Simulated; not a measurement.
# What PBE and r²SCAN cost for OsZn3

The system is a crystal of composition OsZn3. A relaxation of cell and atoms at the r²SCAN level (4 atoms, 4×4×4 k mesh) finished in 15 s, on 1 thread of a virtual AMD Turin (Zen 5).

Starting cell: 4 atoms, space group Pm-3m, edges of 3.826 Å, angles of 90°, 14.01 Å³ per atom. Relaxations of cell and atoms, computed with an electronic-structure code. Settings: no spin polarisation.
- PBE (plane waves to 420 eV with PAW; 12×12×12 mesh): 36 s on 1 thread of an Arm Neoverse V1; relaxed volume 13.94 Å³/atom, no gap
- r²SCAN (plane waves to 500 eV with PAW; 4×4×4 mesh): 15 s on 1 thread of a virtual AMD Turin (Zen 5); relaxed volume 13.46 Å³/atom, no gap

No cost ratio is given, since the runs differ in hardware and settings.

The r²SCAN run was launched with `dft run input.yaml --threads 1 --pin off --max-ram 3072MiB --backend cpu --events-out ev --progress --plain --runs-dir out`.

Times are wall-clock times, each measured once on a host shared with other jobs, which makes it rough. The program was a development build of December 2026, and later builds may differ in speed. The results hold for the settings shown, and need not be converged.
